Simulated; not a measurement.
# How long does CCSD(T) take for B2H3OF?

B2H3OF has 7 atoms, and is taken here as neutral and with spin multiplicity 1. A run at the CCSD(T)/def2-TZVPP level (166 basis functions) finished in 15 s, on 2 threads of an AMD EPYC 9R45 (Zen 5). Every run below took under a minute.

Neighbour distances: B–F 1.33 Å, B–O 1.20 Å, B–H 1.17 to 1.20 Å. No bond of normal length joins BHO and BH2F, which come within 2.16 Å. Single points, run with an electronic-structure code. Settings: def2-TZVPP (166 functions). Each one ran with 2 threads of an AMD EPYC 9R45 (Zen 5).

| Method | Energy (hartree) | Correlation energy (hartree) | HOMO–LUMO gap (eV) | Wall time | Notes |
| --- | --- | --- | --- | --- | --- |
| PBE-D4 | −226.46889 | – | – | 0.80 s |  |
| r²SCAN-D4 | −226.61626 | – | – | 1.4 s |  |
| B3LYP-D4 | −226.75551 | – | – | 0.95 s |  |
| PBE0-D4 | −226.47826 | – | 7.56 | 1.0 s |  |
| ωB97M-V | −226.66036 | – | – | 2.4 s |  |
| CCSD(T) | −226.32096 | −0.73008 | – | 15 s | 4 frozen orbitals |

At the same numerical settings on the same kind of machine, ωB97M-V took about 1.8 times as long as r²SCAN-D4, and CCSD(T) about 11 times. No ratio to r²SCAN-D4 is drawn for B3LYP-D4, because of a very short run.

The CCSD(T) run was launched with `dft run in.yaml --threads 2 --pin off --events-out ev --progress --plain --max-ram 4352MiB`.

Each time is the wall time of a single run on a host shared with other jobs, which makes it rough. The program was a development build of December 2026, and later builds may differ in speed. Unless noted, its times include a search for a lower state from other starts. The results hold for the settings shown, and need not be converged.
